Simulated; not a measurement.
How long does CCSD(T) take for CH3Br3NNb?

CH3Br3NNb has 9 atoms, and is taken here as neutral and with spin multiplicity 1. A run at the CCSD(T)/def2-SVP level (170 basis functions) finished in 2.3 min, on 4 threads of an Arm Neoverse V1, building on an earlier run. Every run below took under five minutes.

Neighbour distances: Nb–Br 2.45 Å, Nb–N 1.74 Å, C–N 1.42 Å, C–H 1.10 Å. Single points, run with an electronic-structure code. Settings: no search from other starts; core potential; started from an earlier run. Each run used 4 threads of an Arm Neoverse V1.

Method     Basis                      Energy (hartree)  Correlation energy (hartree)  HOMO–LUMO gap (eV)  Dipole (D)  Wall time  Notes
PBE-D4     def2-TZVP (264 functions)  −7873.15933       –                             3.26                2.49        6.5 s      also forces
r²SCAN-D4  def2-TZVP (264 functions)  −7874.33762       –                             3.59                –           12 s
PBE0-D4    def2-TZVP (264 functions)  −7873.38316       –                             5.19                –           12 s
ωB97M-V    def2-TZVP (264 functions)  −7873.81970       –                             9.30                –           31 s
ωB97X-V    def2-TZVP (264 functions)  −7873.60403       –                             9.46                –           26 s
PBE-QIDH   def2-TZVP (264 functions)  −7872.35705       –                             –                   –           18 s       29 frozen orbitals
MP2        def2-TZVP (264 functions)  −7869.56831       −1.63344                      –                   –           12 s       29 frozen orbitals
RPA@PBE    def2-TZVP (264 functions)  −7870.19483       −2.35949                      –                   –           12 s       29 frozen orbitals
CCSD(T)    def2-SVP (170 functions)   −7868.25490       −1.38893                      –                   –           2.3 min    29 frozen orbitals

No ratio to PBE-D4/def2-TZVP is drawn for the higher levels, since the runs differ in settings.

The CCSD(T)/def2-SVP run was launched with:
    dft run in.yaml --threads 4 --pin off --events-out ev --progress --plain --max-ram 4787MiB

Each time is the wall time of a single run on a host shared with other jobs, which makes it rough. The program was a development build of December 2026, and later builds may differ in speed. The results hold for the settings shown, and need not be converged.
